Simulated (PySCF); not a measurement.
CH4F2N: results and run times by method

CH4F2N has 8 atoms, and is taken here as neutral and with spin multiplicity 2. A run at the CCSD(T)/def2-SVP level (76 basis functions) needed 95 s in PySCF, on 2 threads of an Arm Neoverse V2.

Neighbour distances: C–F 1.34 Å, N–H 1.02 Å, C–H 1.10 to 1.29 Å. No bond of normal length joins CH2F2 and NH2, which come within 1.30 Å. The geometry comes from a search for a transition state. Single points, run with PySCF 2.14.0. Settings: unrestricted; density fitting. Each one ran with 2 threads of an Arm Neoverse V2.

Method     Basis                       Energy (hartree)  Correlation energy (hartree)  Dipole (D)  Wall time  Notes
PBE-D4     def2-TZVPP (180 functions)  −294.68669        –                             0.33        19 s
SVWN5      def2-TZVPP (180 functions)  −292.90148        –                             0.41        14 s
r²SCAN-D4  def2-TZVPP (180 functions)  −294.85290        –                             0.17        49 s
B3LYP-D4   def2-TZVPP (180 functions)  −294.99576        –                             0.08        20 s
PBE0-D4    def2-TZVPP (180 functions)  −294.68449        –                             0.10        3.9 min
ωB97M-V    def2-TZVPP (180 functions)  −294.88220        –                             0.12        82 s
PBE-QIDH   def2-TZVPP (180 functions)  −294.63615        –                             –           2.9 min    4 frozen orbitals
MP2        def2-TZVPP (180 functions)  −294.42918        −0.87900                      –           63 s       4 frozen orbitals
CCSD(T)    def2-SVP (76 functions)     −293.90732        −0.72454                      –           95 s       4 frozen orbitals

At the same numerical settings on the same kind of machine, ωB97M-V/def2-TZVPP took about 4.4 times as long as PBE-D4/def2-TZVPP, PBE-QIDH/def2-TZVPP about 9.5 times and MP2/def2-TZVPP about 3.4 times. No ratio to PBE-D4/def2-TZVPP is drawn for CCSD(T)/def2-SVP, since the runs differ in settings.

The CCSD(T)/def2-SVP run was launched with:
    python input.py

Times are wall-clock times, each measured once on a host shared with other jobs, which makes it rough. The results hold for the settings shown, and need not be converged.
